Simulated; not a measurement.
# Zn4Te4: results and run times by method

Zn4Te4 has 8 atoms, and is taken here as neutral and with spin multiplicity 3, which need not be its ground state. A run at the PBE0-D4/def2-SVP level (228 basis functions) needed 63 s, on 4 threads of an Arm Neoverse V1. Every run below took under five minutes.

Neighbour distances: Zn–Te 2.47 Å. Single points, run with an electronic-structure code. Settings: def2-SVP (228 functions); unrestricted; no search from other starts; core potential. Hardware for each run: 4 threads of an Arm Neoverse V1.
- PBE-D4 (started from an earlier run): 15 s; energy −8187.75790 hartree
- r²SCAN-D4 (started from an earlier run): 40 s; energy −8189.23484 hartree
- PBE0-D4: 63 s; energy −8187.92970 hartree

No ratio to PBE-D4 is drawn for r²SCAN-D4 or PBE0-D4, because of different settings or a start from an earlier run.

The PBE0-D4 run was launched with `dft run in.yaml --threads 4 --pin off --events-out ev --progress --plain --max-ram 6963MiB`.

Times are wall-clock times, each measured once on a host shared with other jobs, which makes it rough. The program was a development build of December 2026, and later builds may differ in speed. The results hold for the settings shown, and need not be converged.
